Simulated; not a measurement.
# What PBE and PBE0 cost for Zn8H26S8

Zn8H26S8 has 42 atoms, and is taken here with a charge of −1 and with spin multiplicity 2. A run at the PBE0-D4/def2-SVP level (522 basis functions) needed 17 s, on one NVIDIA H100 GPU and 2 threads of an AMD EPYC 7R13 (Zen 3). Every run below took under a minute.

Neighbour distances: Zn–Zn 2.66 to 2.81 Å, Zn–S 2.39 to 2.72 Å, Zn–H 1.55 to 1.73 Å, S–H 1.36 to 1.51 Å. No bond of normal length joins its 7 pieces, which come within 0.78 Å. Single points, computed with an electronic-structure code. Settings: def2-SVP (522 functions); unrestricted; no search from other starts; density fitting. Each one ran with one NVIDIA H100 GPU and 2 threads of an AMD EPYC 7R13 (Zen 3).

| Method | Energy (hartree) | Wall time | Notes |
| --- | --- | --- | --- |
| PBE-D4 | −17429.80469 | 13 s | started from an earlier run |
| PBE0-D4 | −17430.31024 | 17 s |  |
| r²SCAN0-D4 | −17432.79395 | 23 s | started from an earlier run |

No ratio to PBE-D4 is drawn for PBE0-D4 or r²SCAN0-D4, because of different settings or a start from an earlier run. The highest filled level lies above zero in at least one run, where the extra charge is then held only by the finite basis.

The PBE0-D4 run was launched with `dft run in.yaml --threads 2 --pin off --events-out ev --progress --plain --max-ram 32768MiB --backend cuda --devices 0, --max-vram 18GiB`.

Times are wall-clock times, each measured once on a shared host, where other jobs can slow it. Other jobs may have used the GPU too. The times of the program are those of a development build of December 2026. Results belong to these settings; their convergence is not shown here.
